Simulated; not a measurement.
# CH9NOSi2 at 4 levels of theory: results, times and hardware

CH9NOSi2 (SMILES C[SiH](O)N[SiH3]) has 14 atoms, and is taken here as neutral and with spin multiplicity 1. A run at the CCSD(T)/def2-SVP level (123 basis functions) needed 5.4 s, on 2 threads of an Intel Xeon 6975P-C (Granite Rapids). Every run below took under ten seconds.

Neighbour distances include: Si–O 1.67 Å, Si–N 1.74 to 1.75 Å, Si–C 1.86 Å, Si–H 1.49 to 1.50 Å. Single points, run with an electronic-structure code. Hardware for each run: 2 threads of an Intel Xeon 6975P-C (Granite Rapids).
- PBE0 (def2-SVPD, 183 functions; also forces): 3.9 s; energy −751.84753 hartree, HOMO–LUMO gap 7.62 eV, dipole 1.47 D
- MP2 (def2-TZVPP, 303 functions; 13 frozen orbitals): 5.4 s; energy −751.39033 hartree, correlation energy −0.88375 hartree
- CCSD(T) (def2-SVP, 123 functions; 13 frozen orbitals): 5.4 s; energy −750.86442 hartree, correlation energy −0.78187 hartree

No ratio to PBE0/def2-SVPD is drawn for MP2/def2-TZVPP or CCSD(T)/def2-SVP, since the runs differ in settings.

Another geometry was used too. Neighbour distances include: Si–O 1.63 Å, Si–N 1.73 to 1.74 Å, Si–C 1.89 Å, Si–H 1.46 to 1.47 Å. Single point, computed with an electronic-structure code. Settings: def2-SVP (123 functions); no search from other starts. r²SCAN-D4 took 1.3 s on 2 threads of an Intel Xeon 6975P-C (Granite Rapids). Result: energy −752.11549 hartree, HOMO–LUMO gap 6.53 eV.

The CCSD(T)/def2-SVP run was launched with `dft run input.yaml --threads 2 --pin off --max-ram 5220MiB --events-out events.jsonl --progress --plain --runs-dir runs`.

Each time is the wall time of a single run on a host shared with other jobs, which makes it rough. The program was a development build of December 2026, and later builds may differ in speed. Unless noted, its times include a search for a lower state from other starts. The results hold for the settings shown, and need not be converged.
